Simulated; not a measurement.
# C3H2Li at 6 levels of theory: results, times and hardware

C3H2Li (SMILES [Li][C+]=C=C) has 6 atoms, and is taken here with a charge of +1 and with spin multiplicity 1. A run at the CCSD(T)/def2-TZVPP level (140 basis functions) needed 12 s, on 2 threads of an Arm Neoverse V1. Every run below took under a minute.

Neighbour distances: C–C 1.26 to 1.33 Å, Li–C 2.02 Å, C–H 1.09 Å. Single points, run with an electronic-structure code. Settings: def2-TZVPP (140 functions). Each run used 2 threads of an Arm Neoverse V1.

| Method | Energy (hartree) | Correlation energy (hartree) | HOMO–LUMO gap (eV) | Wall time | Notes |
| --- | --- | --- | --- | --- | --- |
| PBE-D4 | −122.55592 | – | – | 1.1 s |  |
| r²SCAN-D4 | −122.65471 | – | – | 2.3 s |  |
| B3LYP-D4 | −122.74958 | – | – | 1.4 s |  |
| PBE0-D4 | −122.56438 | – | 4.06 | 1.6 s |  |
| ωB97M-V | −122.67843 | – | – | 5.5 s |  |
| CCSD(T) | −122.45916 | −0.51148 | – | 12 s | 3 frozen orbitals |

At the same numerical settings on the same kind of machine, r²SCAN-D4 took about 2.0 times as long as PBE-D4, ωB97M-V about 4.8 times and CCSD(T) about 10 times.

The CCSD(T) run was launched with `dft run in.yaml --threads 2 --pin off --events-out ev --progress --plain --max-ram 4352MiB`.

Each time is the wall time of a single run on a host shared with other jobs, which makes it rough. The times of the program are those of a development build of December 2026. Unless noted, its times include a search for a lower state from other starts. Results belong to these settings; their convergence is not shown here.
